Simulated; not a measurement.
# The cost of calculations on Ta3Si3N

The system is a crystal of composition Ta3Si3N. A run at the r²SCAN level (7 atoms, 10×10×4 k mesh) finished in 26 s, on 1 thread of an Intel Xeon Platinum 8259CL (Cascade Lake). Every run below took under a minute.

Cell: 7 atoms, space group P4/mmm, edges of 3.222, 3.222 and 9.478 Å, angles of 90°, 14.05 Å³ per atom. Single points with forces and stress, run with an electronic-structure code. Settings: no spin polarisation. Each one ran with 1 thread of an Intel Xeon Platinum 8259CL (Cascade Lake).

| Method | Basis | k mesh | Gap (eV) | Pressure (GPa) | Largest force (eV/Å) | Wall time |
| --- | --- | --- | --- | --- | --- | --- |
| PBE | PAW, 420 eV | 6×6×4 | none | 0.2 | 0.063 | 6.0 s |
| r²SCAN | PAW, 500 eV | 10×10×4 | none | −3.6 | 0.072 | 26 s |

No ratio is drawn from the two times, since the runs differ in settings.

The r²SCAN run was launched with `dft run input.yaml --threads 1 --pin off --max-ram 2560MiB --backend cpu --events-out ev --progress --plain --runs-dir out`.

Times are wall-clock times, each measured once on a host shared with other jobs, which makes it rough. The program was a development build of December 2026, and later builds may differ in speed. The results hold for the settings shown, and need not be converged.
